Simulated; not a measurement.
The cost of calculations on CoN2

CoN2 has 3 atoms, and is taken here as neutral and with spin multiplicity 6, which need not be its ground state. A run at the RPA@PBE/def2-SVP level (59 basis functions) needed 3.0 s, on 1 thread of an AMD EPYC 7R13 (Zen 3). Every run below took under a minute.

Neighbour distances: Co–N 1.62 Å. Single points, computed with an electronic-structure code. Settings: def2-SVP (59 functions); unrestricted. Each one ran with 1 thread of an AMD EPYC 7R13 (Zen 3).

Method   Energy (hartree)  Correlation energy (hartree)  Wall time  Notes
PBE      −1491.45528       –                             1.8 s
r²SCAN   −1491.72681       –                             4.0 s
HF       −1489.71676       –                             15 s
B3LYP    −1491.80013       –                             3.0 s
PBE0     −1491.39598       –                             3.3 s
ωB97M-V  −1491.62333       –                             14 s
B2PLYP   −1491.34338       –                             9.0 s      11 frozen orbitals
RPA@PBE  −1490.50510       −0.99961                      3.0 s      11 frozen orbitals

No ratio to PBE is drawn for the higher levels, because of searches for a lower state. ⟨S²⟩ of the unrestricted determinant reaches 9.54, against 8.75 for a pure spin state.

The RPA@PBE run was launched with:
    dft run in.yaml --threads 1 --pin off --events-out ev --progress --plain --max-ram 4096MiB --backend cpu

Times are wall-clock times, each measured once on a host shared with other jobs, which makes it rough. The program was a development build of December 2026, and later builds may differ in speed. Unless noted, its times include a search for a lower state from other starts. The results hold for the settings shown, and need not be converged.
